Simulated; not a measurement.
# Be2Se3 at 9 levels of theory: results, times and hardware

Be2Se3 has 5 atoms, and is taken here as neutral and with spin multiplicity 1. A run at the CCSD(T)/def2-TZVPP level (182 basis functions) took 1.9 min, on 4 threads of an Arm Neoverse V1, building on an earlier run. Every run below took under five minutes.

Neighbour distances: Se–Se 2.45 Å, Be–Se 2.04 to 2.05 Å, Be–Be 2.30 Å. Single points, computed with an electronic-structure code. Settings: no search from other starts. Each one ran with 4 threads of an Arm Neoverse V1.

| Method | Basis | Energy (hartree) | Correlation energy (hartree) | HOMO–LUMO gap (eV) | Dipole (D) | Wall time | Notes |
| --- | --- | --- | --- | --- | --- | --- | --- |
| PBE-D4 | def2-TZVP (182 functions) | −7233.19130 | – | 1.98 | 0.97 | 2.7 s | started from an earlier run; also forces |
| B97M-V | def2-TZVP (182 functions) | −7233.04789 | – | 2.53 | – | 9.0 s | started from an earlier run |
| r²SCAN-D4 | def2-TZVP (182 functions) | −7234.27570 | – | 2.32 | – | 4.9 s | started from an earlier run |
| HF | STO-3G (64 functions) | −7149.80747 | – | 10.32 | – | 0.30 s |  |
| BHLYP-D4 | def2-TZVP (182 functions) | −7234.28976 | – | 5.61 | – | 4.3 s | started from an earlier run |
| LC-ωPBE | def2-TZVP (182 functions) | −7233.28158 | – | 8.45 | – | 3.0 s | started from an earlier run |
| PBE0-D4 | def2-TZVP (182 functions) | −7233.43076 | – | 3.84 | – | 4.4 s | started from an earlier run |
| MP2 | def2-TZVP (182 functions) | −7229.89996 | −0.91902 | – | – | 3.4 s | 27 frozen orbitals; started from an earlier run |
| CCSD(T) | def2-TZVPP (182 functions) | −7229.95372 | −0.97278 | – | – | 1.9 min | 27 frozen orbitals; started from an earlier run |

No ratio to PBE-D4/def2-TZVP is drawn for the higher levels, since the runs differ in settings.

The CCSD(T)/def2-TZVPP run was launched with `dft run in.yaml --threads 4 --pin off --events-out ev --progress --plain --max-ram 4787MiB`.

Times are wall-clock times, each measured once on a host shared with other jobs, which makes it rough. The times of the program are those of a development build of December 2026. Results belong to these settings; their convergence is not shown here.
